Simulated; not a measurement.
# How long does r²SCAN take for CuTeO4?

The system is a periodic cell of composition CuTeO4. A relaxation of cell and atoms at the r²SCAN level (6 atoms, 8×12×8 k mesh) needed 7.5 min, on 1 thread of an Arm Neoverse V2. Every run below took under ten minutes.

Starting cell: 6 atoms, edges of 5.127, 3.031 and 5.127 Å, angles of 90°, 103.9° and 90°, 12.89 Å³ per atom. Relaxations of cell and atoms, computed with an electronic-structure code. Settings: an 8×12×8 k mesh; no spin polarisation. Each one ran with 1 thread of an Arm Neoverse V2.
- PBE (plane waves to 420 eV with PAW): 3.8 min; relaxed volume 13.15 Å³/atom, no gap
- r²SCAN (plane waves to 500 eV with PAW): 7.5 min; relaxed volume 11.90 Å³/atom, no gap

No cost ratio is given, since the runs differ in settings.

The r²SCAN run was launched with `dft run input.yaml --threads 1 --pin off --max-ram 2560MiB --backend cpu --events-out ev --progress --plain --runs-dir out`.

Times are wall-clock times, each measured once on a shared host, where other jobs can slow it. The times of the program are those of a development build of December 2026. Results belong to these settings; their convergence is not shown here.
